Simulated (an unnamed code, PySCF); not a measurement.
# What PBE and CCSD(T) cost for CH4F2OSi

CH4F2OSi (SMILES O[SiH2]C(F)F) has 9 atoms, and is taken here as neutral and with spin multiplicity 1. A run at the CCSD(T)/def2-TZVPP level (222 basis functions) finished in 26 s in the unnamed code, on 4 threads of an AMD EPYC 9R45 (Zen 5).

Neighbour distances include: Si–O 1.64 Å, Si–C 1.92 Å, C–F 1.37 Å, Si–H 1.48 Å. Single points, computed with the unnamed code. Each run used 4 threads of an AMD EPYC 9R45 (Zen 5).

| Method | Basis | Energy (hartree) | Correlation energy (hartree) | HOMO–LUMO gap (eV) | Dipole (D) | Wall time | Notes |
| --- | --- | --- | --- | --- | --- | --- | --- |
| PBE-D4 | def2-TZVPP (222 functions) | −604.63145 | – | 5.83 | 1.17 | 0.70 s | also forces |
| r²SCAN-D4 | def2-TZVPP (222 functions) | −604.93119 | – | 6.62 | 1.23 | 1.2 s | also forces |
| PBE0-D4 | def2-TZVPP (222 functions) | −604.66178 | – | 8.30 | – | 0.75 s |  |
| ωB97M-V | def2-TZVPP (222 functions) | −604.98826 | – | 12.31 | 1.27 | 2.5 s | also forces |
| ωB97X-V | def2-TZVPP (222 functions) | −604.94957 | – | 12.78 | – | 1.9 s |  |
| B2PLYP | def2-TZVPP (222 functions) | −604.79016 | – | – | – | 1.3 s | 9 frozen orbitals |
| MP2 | def2-QZVPP (418 functions) | −604.19448 | −1.11283 | – | – | 4.6 s | 9 frozen orbitals |
| CCSD(T) | def2-TZVPP (222 functions) | −604.14213 | −1.08395 | – | – | 26 s | 9 frozen orbitals |

With matching settings and hardware, B2PLYP/def2-TZVPP took about 0.70 times as long as ωB97X-V/def2-TZVPP, and CCSD(T)/def2-TZVPP about 14 times. A ratio under one can come from fewer iterations or a quieter host. No ratio to ωB97X-V/def2-TZVPP is drawn for MP2/def2-QZVPP, since the runs differ in settings.

Another geometry was used too. Neighbour distances include: Si–O 1.61 Å, Si–C 1.94 Å, C–F 1.36 to 1.37 Å, Si–H 1.45 to 1.46 Å. NMR calculations with field gradients, run with PySCF 2.14.0 (with in-house routines). Settings: pcSseg-1 (112 functions); density fitting. Hardware for each run: 1 thread of an Arm Neoverse V1.

| Method | Mean C shielding (ppm) | Mean H shielding (ppm) | HOMO–LUMO gap (eV) |
| --- | --- | --- | --- |
| KT3 | 59.3 | 27.39 | 6.17 |
| PBE0 | 59.3 | 27.28 | 8.60 |

The CCSD(T)/def2-TZVPP run was launched with `dft run in.yaml --threads 4 --pin off --events-out ev --progress --plain --max-ram 10444MiB`.

Each time is the wall time of a single run on a host shared with other jobs, which makes it rough. The unnamed code was a development build of December 2026, and later builds may differ in speed. Unless noted, its times include a search for a lower state from other starts. Results belong to these settings; their convergence is not shown here.
